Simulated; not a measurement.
# What r²SCAN and PBE0 cost for C2H5Ge

C2H5Ge has 8 atoms, and is taken here with a charge of +1 and with spin multiplicity 3, which need not be its ground state. A run at the PBE0/def2-TZVPD level (173 basis functions) needed 15 s, on 1 thread of an Intel Xeon 6975P-C (Granite Rapids). Every run below took under a minute.

Neighbour distances: Ge–C 1.93 Å, C–C 1.55 Å, C–H 1.10 to 1.11 Å. Single point, run with an electronic-structure code. Settings: def2-TZVPD (173 functions); unrestricted. PBE0 took 15 s on 1 thread of an Intel Xeon 6975P-C (Granite Rapids). Result: energy −2155.50256 hartree.

Another geometry was used too. Neighbour distances: Ge–C 1.97 Å, C–C 1.56 Å, C–H 1.09 to 1.10 Å. Single point, computed with an electronic-structure code. Settings: def2-SVP (85 functions); unrestricted; no search from other starts. r²SCAN-D4 took 3.3 s on 1 thread of an Intel Xeon 6975P-C (Granite Rapids). Result: energy −2155.45320 hartree.

The PBE0/def2-TZVPD run was launched with `dft run input.yaml --threads 1 --pin off --max-ram 2610MiB --events-out events.jsonl --progress --plain --runs-dir runs`.

Each time is the wall time of a single run on a host shared with other jobs, which makes it rough. The program was a development build of December 2026, and later builds may differ in speed. Unless noted, its times include a search for a lower state from other starts. Results belong to these settings; their convergence is not shown here.
